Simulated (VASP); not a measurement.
LuPb3: results and run times by method

The system is a crystal of composition LuPb3. A run at the r²SCAN level (4 atoms, 4×4×4 k mesh) took 3.2 min in VASP, with 1 MPI rank on an AMD EPYC 7R13 (Zen 3). Every run below took under five minutes.

Cell: 4 atoms, space group Pm-3m, edges of 4.786 Å, angles of 90°, 27.41 Å³ per atom. Single points, run with VASP 6.6.1. Settings: no spin polarisation.

Method      Basis                   k mesh  Gap (eV)  Pressure (GPa)  Wall time  Hardware                                                 Notes
PBE-D3(BJ)  PAW (Lu, Pb_d), 600 eV  5×5×5   none      0.5             37 s       1 MPI rank, Intel Xeon Platinum 8488C (Sapphire Rapids)  also fields on a grid
RPBE        PAW (Lu, Pb_d), 600 eV  4×4×4   none      5.4             40 s       1 MPI rank, AMD EPYC 7R13 (Zen 3)
r²SCAN      PAW (Lu, Pb_d), 660 eV  4×4×4   none      2.0             3.2 min    1 MPI rank, AMD EPYC 7R13 (Zen 3)                        also fields on a grid

No ratio to PBE-D3(BJ) is drawn for r²SCAN, since the runs differ in hardware and settings. The time of r²SCAN includes a first step with PBE, which took 43 s. A busy host probably lengthened the runs of RPBE and r²SCAN.

Each step of the r²SCAN run was launched with:
    mpirun -np 1 vasp_std > vasp.out

Times are wall-clock times, each measured once on a shared host, where other jobs can slow it. Results belong to these settings; their convergence is not shown here.
